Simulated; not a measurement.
# LuB3H12 at 2 levels of theory: results, times and hardware

The system is a periodic cell of composition LuB3H12. A run at the r²SCAN level (32 atoms, 5×5×5 k mesh) needed 18 s, on 1 thread of an AMD EPYC 9R45 (Zen 5). Every run below took under a minute.

Cell: 32 atoms, space group Fm-3c, edges of 7.613 Å, angles of 60°, 9.75 Å³ per atom. Single points with forces, stress, populations, fields on a grid and field gradients, run with an electronic-structure code. Settings: a 5×5×5 k mesh; no spin polarisation. Each run used 1 thread of an AMD EPYC 9R45 (Zen 5).
- PBE (plane waves to 420 eV with PAW): 9.9 s; gap 4.62 eV, pressure 0.4 GPa, largest force 0.018 eV/Å
- r²SCAN (plane waves to 500 eV with PAW): 18 s; gap 5.11 eV, pressure −0.8 GPa, largest force 0.151 eV/Å

No cost ratio is given, since the runs differ in settings.

The r²SCAN run was launched with `dft run input.yaml --threads 1 --pin off --max-ram 2560MiB --backend cpu --events-out ev --progress --plain --runs-dir out`.

Each time is the wall time of a single run on a host shared with other jobs, which makes it rough. The times of the program are those of a development build of December 2026. Gaps are read on the k mesh, which can miss the band edges. Results belong to these settings; their convergence is not shown here.
